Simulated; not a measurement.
# CHOS2: results and run times by method

CHOS2 has 5 atoms, and is taken here with a charge of −1 and with spin multiplicity 1. A run at the r²SCAN-D4/def2-SVPD level (105 basis functions) needed 2.8 s, on 2 threads of an Intel Xeon at 2.5 GHz (Skylake/Cascade Lake).

Neighbour distances: S–S 2.58 Å, C–S 1.56 Å, C–O 1.18 Å, S–H 1.33 Å. Single points, computed with an electronic-structure code. Hardware for each run: 2 threads of an Intel Xeon at 2.5 GHz (Skylake/Cascade Lake).

| Method | Basis | Energy (hartree) | HOMO–LUMO gap (eV) | Wall time | Notes |
| --- | --- | --- | --- | --- | --- |
| r²SCAN-D4 | def2-SVPD (105 functions) | −909.94342 | 3.31 | 2.8 s | no search from other starts |
| HF | STO-3G (29 functions) | −897.91363 | – | 0.35 s |  |

No cost ratio is given, since the runs differ in settings.

The r²SCAN-D4/def2-SVPD run was launched with `dft run input.yaml --threads 2 --pin off --max-ram 4350MiB --events-out events.jsonl --progress --plain --runs-dir runs`.

Each time is the wall time of a single run on a host shared with other jobs, which makes it rough. The program was a development build of December 2026, and later builds may differ in speed. Unless noted, its times include a search for a lower state from other starts. The results hold for the settings shown, and need not be converged.
